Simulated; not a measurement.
# The cost of calculations on YB3NH15

The system is a periodic cell of composition YB3NH15. A run at the r²SCAN level (40 atoms, 6×6×3 k mesh) finished in 3.4 min, on 1 thread of an Arm Neoverse V2.

Cell: 40 atoms, space group Cmc2_1, edges of 5.558, 5.558 and 12.420 Å, angles of 90°, 90° and 89°, 9.59 Å³ per atom. Single points with forces, stress, populations and field gradients, computed with an electronic-structure code. Settings: a 6×6×3 k mesh; no spin polarisation. Hardware for each run: 1 thread of an Arm Neoverse V2.
- PBE (plane waves to 420 eV with PAW): 98 s; gap 4.58 eV, pressure −0.5 GPa, largest force 0.241 eV/Å
- r²SCAN (plane waves to 500 eV with PAW): 3.4 min; gap 5.06 eV, pressure −1.8 GPa, largest force 0.387 eV/Å

No cost ratio is given, since the runs differ in settings.

The r²SCAN run was launched with `dft run input.yaml --threads 1 --pin off --max-ram 2560MiB --backend cpu --events-out ev --progress --plain --runs-dir out`.

Times are wall-clock times, each measured once on a host shared with other jobs, which makes it rough. The times of the program are those of a development build of December 2026. Gaps are read on the k mesh, which can miss the band edges. Results belong to these settings; their convergence is not shown here.
